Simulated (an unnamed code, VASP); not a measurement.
# What PBEsol and r²SCAN cost for In8Sb5As3

The system is a periodic cell of composition In8Sb5As3. A run at the r²SCAN level (64 atoms, 1×1×1 shifted k mesh) finished in 15 min in VASP, with 4 MPI ranks on an Intel Xeon 6975P-C (Granite Rapids).

Cell: 64 atoms, space group P1, edges of 12.710 Å, angles of 90°, 32.08 Å³ per atom. Single points with forces and stress, computed with VASP 6.6.1. Settings: a 1×1×1 shifted k mesh; no spin polarisation; symmetry off. Each one ran with 4 MPI ranks on an Intel Xeon 6975P-C (Granite Rapids).
- PBEsol (plane waves to 500 eV with PAW (As, In_d, Sb); also fields on a grid): 4.2 min; gap 0.75 eV, pressure 0.1 GPa, largest force 0.026 eV/Å
- r²SCAN (plane waves to 550 eV with PAW (As, In_d, Sb)): 15 min; gap 1.15 eV, pressure 0.8 GPa, largest force 0.026 eV/Å

No cost ratio is given, since the runs differ in settings. The time of r²SCAN includes a first step with PBE, which took 3.6 min.

The cell is the same as above. Single point with forces, populations and analysis of states, run with the unnamed code. Settings: plane waves to 500 eV with PAW; a 1×1×1 shifted k mesh; no spin polarisation; symmetry off; r²SCAN on one NVIDIA GB200 GPU and 8 threads of an Arm Neoverse V2. Result: gap 1.15 eV, largest force 0.026 eV/Å.

Each step of the r²SCAN (VASP) run was launched with `mpirun -np 4 vasp_std > vasp.out`.

Each time is the wall time of a single run on a shared host, where other jobs can slow it. The unnamed code was a development build of December 2026. Gaps are read on the k mesh, which can miss the band edges. Results belong to these settings; their convergence is not shown here.
